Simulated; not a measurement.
# C5H2BrNS: results and run times by method

C5H2BrNS (SMILES C#Cc1cnsc1Br) has 10 atoms, and is taken here as neutral and with spin multiplicity 1. A run at the r²SCAN-D4/def2-SVP level (144 basis functions) finished in 2.0 s, on 4 threads of an Arm Neoverse V1. Every run below took under ten seconds.

Neighbour distances include: C–Br 1.87 Å, N–S 1.63 Å, C–S 1.73 Å, C–N 1.30 Å. Single points, computed with an electronic-structure code. Each one ran with 4 threads of an Arm Neoverse V1.
- r²SCAN-D4 (def2-SVP, 144 functions; no search from other starts): 2.0 s; energy −3217.94904 hartree
- HF (STO-3G, 59 functions): 0.32 s; energy −3179.65715 hartree

No cost ratio is given, since the runs differ in settings.

The r²SCAN-D4/def2-SVP run was launched with `dft run input.yaml --threads 4 --pin off --max-ram 7830MiB --events-out events.jsonl --progress --plain --runs-dir runs`.

Times are wall-clock times, each measured once on a host shared with other jobs, which makes it rough. The times of the program are those of a development build of December 2026. Unless noted, its times include a search for a lower state from other starts. The results hold for the settings shown, and need not be converged.
